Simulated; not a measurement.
# Si2H5: results and run times by method

Si2H5 has 7 atoms, and is taken here as neutral and with spin multiplicity 2. A run at the CCSDT(Q)/cc-pVDZ level (61 basis functions) needed 11 s, on one NVIDIA H100 GPU and 2 threads of an AMD EPYC 7R13 (Zen 3).

Neighbour distances: Si–H 1.48 to 1.53 Å. No bond of normal length joins SiH3, H and SiH, which come within 1.85 Å. The geometry need not be a minimum. Single points, computed with an electronic-structure code. Settings: cc-pVDZ (61 functions).

| Method | Energy (hartree) | Correlation energy (hartree) | Wall time | Hardware | Notes |
| --- | --- | --- | --- | --- | --- |
| PBE | −581.52971 | – | 4.8 s | 1 thread, AMD EPYC 7R13 (Zen 3) | unrestricted |
| r²SCAN | −581.78003 | – | 12 s | 1 thread, AMD EPYC 7R13 (Zen 3) | unrestricted |
| HF | −580.64052 | – | 1.7 s | 1 thread, AMD EPYC 7R13 (Zen 3) | unrestricted |
| B3LYP | −581.88963 | – | 6.0 s | 1 thread, AMD EPYC 7R13 (Zen 3) | unrestricted |
| PBE0 | −581.58915 | – | 5.5 s | 1 thread, AMD EPYC 7R13 (Zen 3) | unrestricted |
| ωB97M-V | −581.76963 | – | 20 s | 1 thread, AMD EPYC 7R13 (Zen 3) | unrestricted |
| B2PLYP | −581.57409 | – | 4.7 s | 1 thread, AMD EPYC 7R13 (Zen 3) | 10 frozen orbitals; unrestricted |
| RPA@PBE | −581.03949 | −0.42562 | 7.5 s | 1 thread, AMD EPYC 7R13 (Zen 3) | 10 frozen orbitals; unrestricted |
| SC-NEVPT2(3,3) | −580.83160 | – | 3.7 s | 1 thread, AMD EPYC 7R13 (Zen 3) | frozen core; restricted open-shell |
| CCSD(T) | −580.89145 | −0.25093 | 13 s | 1 thread, AMD EPYC 7R13 (Zen 3) | 10 frozen orbitals; unrestricted |
| CCSDT(Q) | −580.89320 | −0.25268 | 11 s | 1 × NVIDIA H100 + 2 threads, AMD EPYC 7R13 (Zen 3) | 10 frozen orbitals; unrestricted |

No ratio to PBE is drawn for the higher levels, because of different hardware or settings or searches for a lower state. CCSDT(Q) lies 1.75 millihartree below CCSD(T).

The CCSDT(Q) run was launched with `dft run in.yaml --threads 2 --pin off --events-out ev --progress --plain --max-ram 24576MiB --backend cuda --devices 0, --max-vram 18GiB`.

Times are wall-clock times, each measured once on a host shared with other jobs, which makes it rough. Other jobs may have used the GPU too. The times of the program are those of a development build of December 2026. Unless noted, its times include a search for a lower state from other starts. Results belong to these settings; their convergence is not shown here.
